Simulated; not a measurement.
# LuPtP: results and run times by method

The system is a crystal of composition LuPtP. A run at the r²SCAN level (3 atoms, 9×9×9 k mesh) took 64 s, on 1 thread of an Intel Xeon 6975P-C (Granite Rapids).

Cell: 3 atoms, space group P-6m2, edges of 4.072, 4.072 and 3.768 Å, angles of 90°, 90° and 120°, 18.04 Å³ per atom. Single points with forces and stress, computed with an electronic-structure code. Settings: no spin polarisation.
- PBE (plane waves to 420 eV with PAW; 6×6×4 mesh): 5.1 s on 1 thread of an Intel Xeon Platinum 8375C (Ice Lake); no gap, pressure 3.2 GPa
- r²SCAN (plane waves to 340 eV with PAW with unfrozen cores; 9×9×9 mesh; also bands on a path and field gradients): 64 s on 1 thread of an Intel Xeon 6975P-C (Granite Rapids); no gap, pressure 0.7 GPa

No ratio is drawn from the two times, since the runs differ in hardware and settings.

The r²SCAN run was launched with `dft run input.yaml --threads 1 --pin off --max-ram 4096MiB --backend cpu --events-out ev --progress --plain --runs-dir out`.

Each time is the wall time of a single run on a shared host, where other jobs can slow it. The times of the program are those of a development build of December 2026. Results belong to these settings; their convergence is not shown here.
